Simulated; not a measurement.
# C4H16N4Sn: results and run times by method

C4H16N4Sn (SMILES C[NH][Sn]([NH]C)([NH]C)[NH]C) has 25 atoms, and is taken here as neutral and with spin multiplicity 1. A run at the CCSD(T)/def2-TZVPP level (522 basis functions) needed 82 s, on one NVIDIA H100 GPU and 4 threads of an AMD EPYC 7R13 (Zen 3).

Neighbour distances: Sn–N 2.00 to 2.02 Å, C–N 1.45 Å, N–H 1.01 Å, C–H 1.09 to 1.10 Å. Single points, computed with an electronic-structure code. Settings: core potential. Each run used one NVIDIA H100 GPU and 4 threads of an AMD EPYC 7R13 (Zen 3).

| Method | Basis | Energy (hartree) | Correlation energy (hartree) | HOMO–LUMO gap (eV) | Dipole (D) | Wall time | Notes |
| --- | --- | --- | --- | --- | --- | --- | --- |
| LDA | def2-TZVPP (522 functions) | −591.84439 | – | 3.63 | – | 1.9 s |  |
| BLYP-D4 | def2-TZVPP (522 functions) | −595.32076 | – | 3.68 | – | 2.0 s |  |
| B97M-V | def2-TZVPP (522 functions) | −595.47078 | – | 4.25 | – | 3.9 s |  |
| r²SCAN-D4 | def2-TZVPP (522 functions) | −595.36698 | – | 4.33 | 1.52 | 3.3 s | also forces |
| HSE06-D4 | def2-TZVPP (522 functions) | −595.05210 | – | 5.24 | – | 3.3 s |  |
| PBE0-D4 | def2-TZVPP (522 functions) | −595.07652 | – | 6.01 | – | 2.0 s |  |
| r²SCAN0-D4 | def2-TZVPP (522 functions) | −595.29694 | – | 6.41 | – | 3.3 s |  |
| PBE-QIDH | def2-TZVPP (522 functions) | −594.81735 | – | – | – | 4.8 s | 12 frozen orbitals |
| MP2 | def2-QZVPP (1018 functions) | −594.30028 | −2.21137 | – | – | 10 s | 12 frozen orbitals |
| RPA@PBE | def2-TZVPP (522 functions) | −594.97247 | −3.01212 | – | – | 7.0 s | 12 frozen orbitals |
| CCSD(T) | def2-TZVPP (522 functions) | −594.09891 | −2.03132 | – | – | 82 s | 12 frozen orbitals |

No ratio to LDA/def2-TZVPP is drawn for the higher levels, because of different settings or a GPU on a shared host.

The CCSD(T)/def2-TZVPP run was launched with `dft run in.yaml --threads 4 --pin off --events-out ev --progress --plain --max-ram 46080MiB --backend cuda --devices 0, --max-vram 37GiB`.

Times are wall-clock times, each measured once on a shared host, where other jobs can slow it. Other jobs may have used the GPU too. The program was a development build of December 2026, and later builds may differ in speed. Unless noted, its times include a search for a lower state from other starts. The results hold for the settings shown, and need not be converged.
